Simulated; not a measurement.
# What HF and r²SCAN cost for GaSF3

GaSF3 has 5 atoms, and is taken here as neutral and with spin multiplicity 1. A run at the r²SCAN-D4/def2-SVP level (92 basis functions) finished in 4.2 s, on 1 thread of an Intel Xeon at 2.5 GHz (Skylake/Cascade Lake). Every run below took under ten seconds.

Neighbour distances: Ga–S 2.77 Å, Ga–F 1.96 Å, S–F 1.66 to 1.68 Å. Single points, run with an electronic-structure code. Hardware for each run: 1 thread of an Intel Xeon at 2.5 GHz (Skylake/Cascade Lake).

| Method | Basis | Energy (hartree) | Wall time | Notes |
| --- | --- | --- | --- | --- |
| r²SCAN-D4 | def2-SVP (92 functions) | −2621.79156 | 4.2 s | no search from other starts |
| HF | STO-3G (42 functions) | −2588.00066 | 3.6 s |  |

No cost ratio is given, since the runs differ in settings.

The r²SCAN-D4/def2-SVP run was launched with `dft run input.yaml --threads 1 --pin off --max-ram 2610MiB --events-out events.jsonl --progress --plain --runs-dir runs`.

Each time is the wall time of a single run on a host shared with other jobs, which makes it rough. The times of the program are those of a development build of December 2026. Unless noted, its times include a search for a lower state from other starts. The results hold for the settings shown, and need not be converged.
